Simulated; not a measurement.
# Timings for MgBHClF: PBE, CCSD(T) and more

MgBHClF has 5 atoms, and is taken here as neutral and with spin multiplicity 1. A run at the CCSD(T)/def2-TZVPP level (150 basis functions) took 31 s, on 2 threads of an Arm Neoverse V2. Every run below took under a minute.

Neighbour distances: B–Cl 1.76 Å, Mg–F 1.76 Å, Mg–B 2.27 Å, B–H 1.20 Å. Single points, computed with an electronic-structure code. Settings: def2-TZVPP (150 functions). Hardware for each run: 2 threads of an Arm Neoverse V2.

| Method | Energy (hartree) | Correlation energy (hartree) | HOMO–LUMO gap (eV) | Wall time | Notes |
| --- | --- | --- | --- | --- | --- |
| PBE-D4 | −785.26139 | – | – | 1.1 s |  |
| r²SCAN-D4 | −785.59132 | – | – | 3.0 s |  |
| B3LYP-D4 | −785.75668 | – | – | 1.8 s |  |
| PBE0-D4 | −785.32047 | – | 4.64 | 1.6 s |  |
| ωB97M-V | −785.63884 | – | – | 6.5 s |  |
| CCSD(T) | −784.74341 | −0.79187 | – | 31 s | 8 frozen orbitals |

On like hardware and at like settings, r²SCAN-D4 took about 2.6 times as long as PBE-D4, ωB97M-V about 5.7 times and CCSD(T) about 27 times.

The CCSD(T) run was launched with `dft run in.yaml --threads 2 --pin off --events-out ev --progress --plain --max-ram 4352MiB`.

Times are wall-clock times, each measured once on a host shared with other jobs, which makes it rough. The program was a development build of December 2026, and later builds may differ in speed. Unless noted, its times include a search for a lower state from other starts. The results hold for the settings shown, and need not be converged.
